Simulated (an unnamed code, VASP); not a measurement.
# Timings for MgSi16: PBE and HSE06

The system is a supercell of composition MgSi16. A run at the HSE06 level (17 atoms, 2×2×2 k mesh) finished in 29 min in VASP, with 1 MPI rank on an Intel Xeon (Emerald Rapids).

Cell: 17 atoms, edges of 7.694 Å, angles of 60°, 18.94 Å³ per atom. Single point with forces and stress, computed with VASP 6.6.1. Settings: plane waves to 520 eV with PAW (Mg, Si); a 2×2×2 k mesh; no spin polarisation. HSE06 (PRECFOCK = Fast) took 29 min with 1 MPI rank on an Intel Xeon (Emerald Rapids). Result: no gap, pressure 3.2 GPa, largest force 0.011 eV/Å.

The time of HSE06 includes a first step with PBE, which took 2.5 min.

Another structure of this composition, at the start: 17 atoms, edges of 7.735 Å, angles of 60°, 19.25 Å³ per atom. Relaxation of the atoms, run with the unnamed code. Further output: fields on a grid. Settings: plane waves to 420 eV with PAW; a 2×2×2 k mesh; no spin polarisation; PBE. Result: no gap.

Each step of the HSE06 run was launched with `mpirun -np 1 vasp_std > vasp.out`.

Times are wall-clock times, each measured once on a host shared with other jobs, which makes it rough. The unnamed code was a development build of December 2026. The 2×2×2 mesh is coarse, and a denser one would cost more. The results hold for the settings shown, and need not be converged.
